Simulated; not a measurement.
Timings for CHBFOZn: HF and r²SCAN

CHBFOZn has 6 atoms, and is taken here as neutral and with spin multiplicity 2. A run at the r²SCAN-D4/def2-SVP level (92 basis functions) finished in 1.6 s, on 2 threads of an Intel Xeon 6975P-C (Granite Rapids).

Neighbour distances include: Zn–O 2.14 Å, C–F 1.36 Å, B–O 1.22 Å, B–C 1.45 Å. Single points, computed with an electronic-structure code. Settings: unrestricted. Hardware for each run: 2 threads of an Intel Xeon 6975P-C (Granite Rapids).

Method     Basis                    Energy (hartree)  Wall time  Notes
r²SCAN-D4  def2-SVP (92 functions)  −2017.41371       1.6 s      no search from other starts
HF         STO-3G (39 functions)    −1991.67468       7.8 s

No ratio is drawn from the two times, since the runs differ in settings. ⟨S²⟩ of the unrestricted determinant reaches 2.79, against 0.75 for a pure spin state.

The r²SCAN-D4/def2-SVP run was launched with:
    dft run input.yaml --threads 2 --pin off --max-ram 4350MiB --events-out events.jsonl --progress --plain --runs-dir runs

Each time is the wall time of a single run on a shared host, where other jobs can slow it. The times of the program are those of a development build of December 2026. Unless noted, its times include a search for a lower state from other starts. Results belong to these settings; their convergence is not shown here.
